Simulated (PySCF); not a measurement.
# C5H16N2Si2: results and run times by method

C5H16N2Si2 (SMILES CN(CC1CC1)[SiH2]N[SiH3]) has 25 atoms, and is taken here as neutral and with spin multiplicity 1. An NMR calculation at the PBE0/pcSseg-1 level (247 basis functions) took 56 s in PySCF, on 1 thread of an Arm Neoverse V1.

Neighbour distances include: Si–N 1.74 to 1.75 Å, C–N 1.44 to 1.45 Å, C–C 1.50 to 1.51 Å, Si–H 1.49 to 1.50 Å. NMR calculations, computed with PySCF 2.14.0 (with in-house routines). Settings: pcSseg-1 (247 functions); density fitting. Hardware for each run: 1 thread of an Arm Neoverse V1.
- KT3: 79 s; mean C shielding 157.3 ppm, mean H shielding 28.91 ppm, HOMO–LUMO gap 4.81 eV
- PBE0 (continuum solvent, tetrahydrofuran): 56 s; mean C shielding 160.6 ppm, mean H shielding 28.80 ppm, HOMO–LUMO gap 6.87 eV

No cost ratio is given, since the runs differ in settings.

Times are wall-clock times, each measured once on a host shared with other jobs, which makes it rough. Results belong to these settings; their convergence is not shown here.
